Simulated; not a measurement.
GaBH4O: results and run times by method

GaBH4O (SMILES O[BH][GaH2]) has 7 atoms, and is taken here as neutral and with spin multiplicity 1. A run at the CCSD(T)/def2-TZVPP level (166 basis functions) needed 74 s, on 2 threads of an Intel Xeon at 2.5 GHz.

Neighbour distances include: Ga–B 2.10 Å, B–O 1.35 Å, Ga–H 1.58 Å, O–H 0.96 Å. Single points, computed with an electronic-structure code. Hardware for each run: 2 threads of an Intel Xeon at 2.5 GHz.

Method     Basis                       Energy (hartree)  Correlation energy (hartree)  HOMO–LUMO gap (eV)  Dipole (D)  Wall time  Notes
LDA        def2-TZVPP (166 functions)  −2023.49464       –                             3.38                –           3.4 s
BLYP-D4    def2-TZVPP (166 functions)  −2027.42850       –                             3.51                –           4.0 s
B97M-V     def2-TZVPP (166 functions)  −2027.00046       –                             3.94                –           14 s
r²SCAN-D4  def2-TZVPP (166 functions)  −2027.31142       –                             4.08                2.31        7.5 s      also forces
BHLYP-D4   def2-TZVPP (166 functions)  −2027.30910       –                             7.39                –           9.0 s
HSE06-D4   def2-TZVPP (166 functions)  −2027.00194       –                             4.77                –           10 s
PBE0-D4    def2-TZVPP (166 functions)  −2027.00839       –                             5.54                –           7.5 s
PBE-QIDH   def2-TZVPP (166 functions)  −2026.65303       –                             –                   –           15 s       11 frozen orbitals
MP2        def2-QZVPP (323 functions)  −2026.06873       −0.84667                      –                   –           54 s       11 frozen orbitals
RPA@PBE    def2-TZVPP (166 functions)  −2026.05989       −0.93493                      –                   –           7.5 s      11 frozen orbitals
CCSD(T)    def2-TZVPP (166 functions)  −2025.79169       −0.61513                      –                   –           74 s       11 frozen orbitals
CCSDT      6-31G (53 functions)        −2024.99589       −0.24485                      –                   –           59 s       16 frozen orbitals

At the same numerical settings on the same kind of machine, PBE-QIDH/def2-TZVPP took about 4.4 times as long as LDA/def2-TZVPP, RPA@PBE/def2-TZVPP about 2.2 times and CCSD(T)/def2-TZVPP about 22 times. No ratio to LDA/def2-TZVPP is drawn for some of the others, because of different settings or possibly different loads on the hosts.

The CCSD(T)/def2-TZVPP run was launched with:
    dft run in.yaml --threads 2 --pin off --events-out ev --progress --plain --max-ram 4352MiB

Times are wall-clock times, each measured once on a shared host, where other jobs can slow it. The program was a development build of December 2026, and later builds may differ in speed. Unless noted, its times include a search for a lower state from other starts. The results hold for the settings shown, and need not be converged.
